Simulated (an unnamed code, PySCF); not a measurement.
# Timings for C6H8NP: r²SCAN and more

C6H8NP (SMILES N#CCP1C=CCC1) has 16 atoms, and is taken here as neutral and with spin multiplicity 1.

Neighbour distances: C–P 1.82 to 1.90 Å, C–N 1.14 Å, C–C 1.33 to 1.53 Å, C–H 1.08 to 1.09 Å. Single points, computed with the unnamed code. Hardware for each run: 4 threads of an Arm Neoverse V2.

| Method | Basis | Energy (hartree) | Wall time | Notes |
| --- | --- | --- | --- | --- |
| r²SCAN-D4 | def2-SVP (156 functions) | −629.00470 | 2.2 s | no search from other starts |
| HF | STO-3G (52 functions) | −619.73440 | 0.20 s |  |

No cost ratio is given, since the runs differ in settings.

Another geometry was used too. Neighbour distances: C–P 1.82 to 1.90 Å, C–N 1.14 Å, C–C 1.33 to 1.54 Å, C–H 1.08 to 1.09 Å. NMR calculation with field gradients and fields on a grid, computed with PySCF 2.14.0 (with in-house routines). Settings: pcSseg-1 (183 functions); density fitting; PBE0. Result: mean C shielding 104.2 ppm, mean H shielding 28.23 ppm, HOMO–LUMO gap 6.41 eV.

The r²SCAN-D4/def2-SVP run was launched with `dft run input.yaml --threads 4 --pin off --max-ram 7830MiB --events-out events.jsonl --progress --plain --runs-dir runs`.

Each time is the wall time of a single run on a shared host, where other jobs can slow it. The times of the unnamed code are those of a development build of December 2026. Unless noted, its times include a search for a lower state from other starts. The results hold for the settings shown, and need not be converged.
